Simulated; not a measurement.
# CH3NSi: results and run times by method

CH3NSi (SMILES C[Si]#N) has 6 atoms, and is taken here as neutral and with spin multiplicity 1. A run at the CCSD(T)/def2-TZVPP level (146 basis functions) took 10 s, on 2 threads of an Arm Neoverse V2.

Neighbour distances: Si–N 1.56 Å, Si–C 1.86 Å, C–H 1.09 Å. Single points, computed with an electronic-structure code. Settings: def2-TZVPP (146 functions). Each one ran with 2 threads of an Arm Neoverse V2.

| Method | Energy (hartree) | Correlation energy (hartree) | HOMO–LUMO gap (eV) | Wall time | Notes |
| --- | --- | --- | --- | --- | --- |
| PBE-D4 | −383.83788 | – | – | 0.95 s |  |
| r²SCAN-D4 | −384.01245 | – | – | 2.0 s |  |
| B3LYP-D4 | −384.12060 | – | – | 1.3 s |  |
| PBE0-D4 | −383.85340 | – | 5.37 | 1.2 s |  |
| ωB97M-V | −384.02793 | – | – | 4.2 s |  |
| CCSD(T) | −383.45815 | −0.55706 | – | 10 s | 7 frozen orbitals |

At the same numerical settings on the same kind of machine, ωB97M-V took about 2.1 times as long as r²SCAN-D4, and CCSD(T) about 4.9 times.

The CCSD(T) run was launched with `dft run in.yaml --threads 2 --pin off --events-out ev --progress --plain --max-ram 4352MiB`.

Times are wall-clock times, each measured once on a shared host, where other jobs can slow it. The times of the program are those of a development build of December 2026. Unless noted, its times include a search for a lower state from other starts. Results belong to these settings; their convergence is not shown here.
